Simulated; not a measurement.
# Timings for Ba2CaPd3O6: r²SCAN, HSE06 and more

The system is a periodic cell of composition Ba2CaPd3O6. A run at the HSE06 level (24 atoms, 2×2×2 k mesh) needed 2.7 min, on 6 threads of an AMD EPYC 9R45 (Zen 5).

Cell: 24 atoms, space group Fmmm, edges of 9.451, 8.697 and 7.221 Å, angles of 72.2°, 61.2° and 46.7°, 15.75 Å³ per atom. Single points with forces, stress, DOS, Bader charges, populations and fields on a grid, run with an electronic-structure code. Settings: no spin polarisation. Hardware for each run: 6 threads of an AMD EPYC 9R45 (Zen 5).
- r²SCAN (plane waves to 500 eV with PAW (an earlier set); 4×4×4 mesh; also bands on a path): 58 s; gap 1.72 eV, pressure 0.0 GPa, largest force 0.001 eV/Å
- HSE06 (plane waves to 420 eV with PAW (an earlier set); 2×2×2 mesh; also bands on a path): 2.7 min; gap 3.07 eV, pressure −1.1 GPa, largest force 0.350 eV/Å
- PBE0 (plane waves to 420 eV with PAW (an earlier set); 2×2×2 mesh): 86 s; gap 3.83 eV, pressure −1.1 GPa, largest force 0.345 eV/Å

No ratio to r²SCAN is drawn for HSE06 or PBE0, since the runs differ in settings.

Starting cell: 24 atoms, space group Fmmm, edges of 9.415, 8.646 and 7.203 Å, angles of 72.2°, 61° and 46.8°, 15.55 Å³ per atom. Relaxation of cell and atoms, computed with an electronic-structure code. Settings: plane waves to 500 eV with PAW (an earlier set); a 4×4×4 k mesh; no spin polarisation. r²SCAN took 88 s on 6 threads of an AMD EPYC 9R45 (Zen 5). Result: relaxed volume 15.75 Å³/atom, gap 1.72 eV.

The HSE06 run was launched with `dft run input.yaml --threads 6 --pin off --max-ram 14336MiB --backend cpu --events-out ev --progress --plain --runs-dir out`.

Each time is the wall time of a single run on a shared host, where other jobs can slow it. The program was a development build of December 2026, and later builds may differ in speed. Gaps are read on the k mesh, which can miss the band edges. Results belong to these settings; their convergence is not shown here.
